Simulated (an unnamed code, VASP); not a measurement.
# How long does r²SCAN take for SrHI?

The system is a crystal of composition SrHI. A relaxation of cell and atoms at the r²SCAN+rVV10 level (6 atoms, 6×6×4 k mesh) took 49 s in the unnamed code, on 2 threads of an AMD EPYC 7R13 (Zen 3).

Starting cell: 6 atoms, space group P6_3/mmc, edges of 4.868, 4.868 and 7.409 Å, angles of 90°, 90° and 120°, 25.35 Å³ per atom. Relaxation of cell and atoms, run with the unnamed code. Settings: plane waves to 500 eV with PAW; a 6×6×4 k mesh; no spin polarisation. r²SCAN+rVV10 took 49 s on 2 threads of an AMD EPYC 7R13 (Zen 3). Result: relaxed volume 26.12 Å³/atom, gap 0.72 eV.

The cell is the same as at the start above. Single point with forces and stress, computed with VASP 6.6.1. Settings: plane waves to 500 eV with PAW (H, I, Sr_sv); a 6×6×2 k mesh; no spin polarisation; PBEsol. Result: gap 0.33 eV, pressure 0.1 GPa.

The r²SCAN+rVV10 run was launched with `dft run input.yaml --threads 2 --pin off --max-ram 29491MiB --backend cpu --events-out ev --progress --plain --runs-dir out`.

Times are wall-clock times, each measured once on a host shared with other jobs, which makes it rough. The unnamed code was a development build of December 2026, and later builds may differ in speed. Gaps are read on the k mesh, which can miss the band edges. The results hold for the settings shown, and need not be converged.
